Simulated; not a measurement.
# What BLYP and CCSD(T) cost for SnSiN2H6

SnSiN2H6 (SMILES [NH2][SnH]1[NH][SiH2]1) has 10 atoms, and is taken here as neutral and with spin multiplicity 1. A run at the CCSD(T)/def2-TZVPP level (238 basis functions) took 2.7 min, on 4 threads of an Arm Neoverse V1. Every run below took under five minutes.

Neighbour distances include: Sn–Si 2.47 Å, Sn–N 2.02 to 2.11 Å, Si–N 1.69 Å, Sn–H 1.71 Å. Single points, run with an electronic-structure code. Settings: core potential. Each run used 4 threads of an Arm Neoverse V1.

| Method | Basis | Energy (hartree) | Correlation energy (hartree) | HOMO–LUMO gap (eV) | Dipole (D) | Wall time | Notes |
| --- | --- | --- | --- | --- | --- | --- | --- |
| BLYP-D4 | def2-TZVPP (238 functions) | −616.87048 | – | 3.55 | – | 2.2 s |  |
| revPBE-D4 | def2-TZVPP (238 functions) | −616.92339 | – | 3.65 | – | 1.9 s |  |
| B97M-V | def2-TZVPP (238 functions) | −616.86089 | – | 4.15 | – | 9.0 s |  |
| r²SCAN-D4 | def2-TZVPP (238 functions) | −616.94605 | – | 4.10 | 1.08 | 4.8 s | also forces |
| HSE06-D4 | def2-TZVPP (238 functions) | −616.69665 | – | 4.87 | – | 3.3 s |  |
| LC-ωPBE | def2-TZVPP (238 functions) | −616.82458 | – | 10.15 | – | 2.6 s |  |
| PBE0-D4 | def2-TZVPP (238 functions) | −616.71108 | – | 5.63 | – | 2.8 s |  |
| PBE-QIDH | def2-TZVPP (238 functions) | −616.40787 | – | – | – | 6.0 s | 11 frozen orbitals |
| MP2 | def2-QZVPP (446 functions) | −615.86130 | −1.13242 | – | – | 19 s | 11 frozen orbitals |
| RPA@PBE | def2-TZVPP (238 functions) | −616.02860 | −1.37979 | – | – | 6.0 s | 11 frozen orbitals |
| CCSD(T) | def2-TZVPP (238 functions) | −615.64861 | −0.93671 | – | – | 2.7 min | 11 frozen orbitals |

On like hardware and at like settings, PBE-QIDH/def2-TZVPP took about 2.7 times as long as BLYP-D4/def2-TZVPP, RPA@PBE/def2-TZVPP about 2.7 times and CCSD(T)/def2-TZVPP about 74 times. No ratio to BLYP-D4/def2-TZVPP is drawn for r²SCAN-D4/def2-TZVPP or MP2/def2-QZVPP, since the runs differ in settings.

The CCSD(T)/def2-TZVPP run was launched with `dft run in.yaml --threads 4 --pin off --events-out ev --progress --plain --max-ram 10444MiB`.

Times are wall-clock times, each measured once on a host shared with other jobs, which makes it rough. The program was a development build of December 2026, and later builds may differ in speed. Unless noted, its times include a search for a lower state from other starts. The results hold for the settings shown, and need not be converged.
